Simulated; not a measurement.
# Li5Te2: results and run times by method

Li5Te2 has 7 atoms, and is taken here as neutral and with spin multiplicity 2. A run at the RPA@HF/def2-TZVPP level (195 basis functions) finished in 6.5 s, on 4 threads of an Arm Neoverse V2.

Neighbour distances: Li–Te 2.49 to 2.69 Å, Li–Li 3.18 Å. Single points, run with an electronic-structure code. Settings: unrestricted; no search from other starts; core potential. Each one ran with 4 threads of an Arm Neoverse V2.
- PBE-D4 (def2-TZVP, 170 functions; started from an earlier run): 3.1 s; energy −573.76244 hartree
- r²SCAN-D4 (def2-TZVP, 170 functions; started from an earlier run): 8.0 s; energy −574.07831 hartree
- PBE0-D4 (def2-TZVP, 170 functions; started from an earlier run): 5.5 s; energy −573.82205 hartree
- RPA@HF (def2-TZVPP, 195 functions; 23 frozen orbitals): 6.5 s; energy −571.86503 hartree, correlation energy −0.36007 hartree

No ratio to PBE-D4/def2-TZVP is drawn for r²SCAN-D4/def2-TZVP, PBE0-D4/def2-TZVP or RPA@HF/def2-TZVPP, because of different settings or a start from an earlier run.

The RPA@HF/def2-TZVPP run was launched with `dft run in.yaml --threads 4 --pin off --events-out ev --progress --plain --max-ram 3916MiB`.

Each time is the wall time of a single run on a host shared with other jobs, which makes it rough. The program was a development build of December 2026, and later builds may differ in speed. Results belong to these settings; their convergence is not shown here.
